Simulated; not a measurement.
# What HF and r²SCAN cost for AlBSnSiH2

AlBSnSiH2 has 6 atoms, and is taken here as neutral and with spin multiplicity 1. A run at the r²SCAN-D4/def2-SVP level (86 basis functions) finished in 1.6 s, on 1 thread of an Intel Xeon 6975P-C (Granite Rapids).

Neighbour distances: B–Sn 2.08 Å, Al–Si 2.39 Å, B–Si 1.82 Å, Al–H 1.59 Å. Single points, computed with an electronic-structure code. Each one ran with 1 thread of an Intel Xeon 6975P-C (Granite Rapids).
- r²SCAN-D4 (def2-SVP, 86 functions; no search from other starts; core potential): 1.6 s; energy −771.96686 hartree, HOMO–LUMO gap 1.28 eV
- HF (STO-3G, 52 functions): 1.4 s; energy −6513.17215 hartree

No ratio is drawn from the two times, since the runs differ in settings.

The r²SCAN-D4/def2-SVP run was launched with `dft run input.yaml --threads 1 --pin off --max-ram 2610MiB --events-out events.jsonl --progress --plain --runs-dir runs`.

Each time is the wall time of a single run on a host shared with other jobs, which makes it rough. The times of the program are those of a development build of December 2026. Unless noted, its times include a search for a lower state from other starts. Results belong to these settings; their convergence is not shown here.
